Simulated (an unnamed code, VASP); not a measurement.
What PBE and HSE06 cost for LaBr2

The system is a crystal of composition LaBr2. A run at the HSE06 level (3 atoms, 3×3×3 k mesh) needed 2.8 min in VASP, with 1 MPI rank on an AMD EPYC 9R14 (Zen 4).

Cell: 3 atoms, space group I4/mmm, edges of 3.672, 3.672 and 7.036 Å, angles of 74.9°, 74.9° and 90°, 29.39 Å³ per atom. Single point with forces and stress, computed with VASP 6.6.1. Settings: plane waves to 400 eV with PAW (Br, La); a 3×3×3 k mesh; no spin polarisation. HSE06 took 2.8 min with 1 MPI rank on an AMD EPYC 9R14 (Zen 4). Result: no gap, pressure 0.6 GPa, largest force 0.121 eV/Å.

The time of HSE06 includes a first step with PBE, which took 7.3 s.

The starting cell is the same as above. Relaxation of the atoms, run with the unnamed code. Further output: DOS, Bader charges, populations and fields on a grid. Settings: plane waves to 420 eV with PAW; an 8×8×8 k mesh; no spin polarisation; started from an earlier run. PBE result: no gap.

Each step of the HSE06 run was launched with:
    mpirun -np 1 vasp_std > vasp.out

Each time is the wall time of a single run on a host shared with other jobs, which makes it rough. The unnamed code was a development build of December 2026. The 3×3×3 mesh is coarse, and a denser one would cost more. Results belong to these settings; their convergence is not shown here.
